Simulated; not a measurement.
# How long does r²SCAN take for C2H5AlLi?

C2H5AlLi (SMILES [Li][AlH][CH2][CH2+]) has 9 atoms, and is taken here with a charge of +1 and with spin multiplicity 1. A run at the r²SCAN-D4/def2-SVP level (80 basis functions) took 2.3 s, on 1 thread of an Arm Neoverse V2. Every run below took under ten seconds.

Neighbour distances include: Al–C 2.39 Å, Li–Al 2.62 Å, C–C 1.34 Å, Al–H 1.57 Å. Single points, computed with an electronic-structure code. Hardware for each run: 1 thread of an Arm Neoverse V2.

| Method | Basis | Energy (hartree) | Wall time | Notes |
| --- | --- | --- | --- | --- |
| r²SCAN-D4 | def2-SVP (80 functions) | −328.66105 | 2.3 s | no search from other starts |
| HF | STO-3G (29 functions) | −323.88325 | 0.12 s |  |

No cost ratio is given, since the runs differ in settings.

The r²SCAN-D4/def2-SVP run was launched with `dft run input.yaml --threads 1 --pin off --max-ram 2610MiB --events-out events.jsonl --progress --plain --runs-dir runs`.

Each time is the wall time of a single run on a host shared with other jobs, which makes it rough. The program was a development build of December 2026, and later builds may differ in speed. Unless noted, its times include a search for a lower state from other starts. Results belong to these settings; their convergence is not shown here.
